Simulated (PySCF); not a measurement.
# Timings for C4H9OP: KT2, PBE0 and more

C4H9OP (SMILES CC(=O)P(C)C) has 15 atoms, and is taken here as neutral and with spin multiplicity 1. An NMR calculation at the PBE0/pcSseg-1 level (154 basis functions) finished in 13 s in PySCF, on 1 thread of an Arm Neoverse V2. Every run below took under a minute.

Neighbour distances: C–P 1.84 to 1.86 Å, C–O 1.20 Å, C–C 1.50 Å, C–H 1.09 Å. NMR calculations with field gradients, computed with PySCF 2.14.0 (with in-house routines). Settings: density fitting. Hardware for each run: 1 thread of an Arm Neoverse V2.

| Method | Basis | Mean C shielding (ppm) | Mean H shielding (ppm) | HOMO–LUMO gap (eV) | Wall time | Notes |
| --- | --- | --- | --- | --- | --- | --- |
| KT2 | 6-31G (76 functions) | 133.6 | 31.24 | 3.58 | 11 s | also a triplet excitation |
| BHandHLYP | def2-TZVP (246 functions) | 114.0 | 30.61 | 8.05 | 26 s |  |
| PBE0 | pcSseg-1 (154 functions) | 113.5 | 30.13 | 5.77 | 13 s |  |

No ratio to KT2/6-31G is drawn for BHandHLYP/def2-TZVP or PBE0/pcSseg-1, since the runs differ in settings.

Each time is the wall time of a single run on a shared host, where other jobs can slow it. Results belong to these settings; their convergence is not shown here.
